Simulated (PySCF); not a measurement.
# Timings for C5H16BNSi2: mPW1PW91 and PBE0

C5H16BNSi2 (SMILES [SiH3]N([SiH3])C1CBCCC1) has 25 atoms, and is taken here as neutral and with spin multiplicity 1. An NMR calculation at the PBE0/pcSseg-1 level (247 basis functions) finished in 62 s in PySCF, on 1 thread of an Arm Neoverse V1.

Neighbour distances include: Si–N 1.74 to 1.75 Å, C–N 1.48 Å, C–C 1.53 Å, B–C 1.56 Å. NMR calculations, computed with PySCF 2.14.0 (with in-house routines). Settings: pcSseg-1 (247 functions); density fitting. Each one ran with 1 thread of an Arm Neoverse V1.

| Method | Mean C shielding (ppm) | Mean H shielding (ppm) | HOMO–LUMO gap (eV) | Wall time | Notes |
| --- | --- | --- | --- | --- | --- |
| PBE0 | 147.0 | 28.06 | 6.00 | 62 s | also field gradients |
| mPW1PW91 | 146.4 | 28.14 | 6.05 | 58 s |  |

No ratio is drawn from the two times, since the runs differ in settings.

Times are wall-clock times, each measured once on a shared host, where other jobs can slow it. The results hold for the settings shown, and need not be converged.
